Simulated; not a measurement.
# LuLa2N3: results and run times by method

The system is a crystal of composition LuLa2N3. A run at the r²SCAN level (6 atoms, 12×12×4 k mesh) finished in 11 s, on 4 threads of an Arm Neoverse V1, building on an earlier run. Every run below took under a minute.

Cell: 6 atoms, space group P-3m1, edges of 3.619, 3.619 and 8.938 Å, angles of 90°, 90° and 120°, 16.89 Å³ per atom. Single points, computed with an electronic-structure code. Settings: no spin polarisation. Each run used 4 threads of an Arm Neoverse V1.

| Method | Basis | k mesh | Gap (eV) | Pressure (GPa) | Largest force (eV/Å) | Wall time | Notes |
| --- | --- | --- | --- | --- | --- | --- | --- |
| PBE | PAW, 420 eV | 6×6×2 | 0.24 | 0.1 | 0.003 | 2.3 s | also forces and stress |
| PBEsol | PAW, 420 eV | 12×12×4 | 0.17 | −4.7 | 0.016 | 28 s | also forces, stress, bands on a path, DOS, Bader charges, populations and fields on a grid |
| r²SCAN | PAW, 500 eV | 12×12×4 | 0.53 | – | – | 11 s | started from an earlier run; also analysis of states |

No ratio to PBE is drawn for r²SCAN, since the runs differ in settings.

The r²SCAN run was launched with `dft run input.yaml --threads 4 --pin off --max-ram 8192MiB --backend cpu --events-out ev --progress --plain --runs-dir out`.

Each time is the wall time of a single run on a host shared with other jobs, which makes it rough. The program was a development build of December 2026, and later builds may differ in speed. Gaps are read on the k mesh, which can miss the band edges. The results hold for the settings shown, and need not be converged.
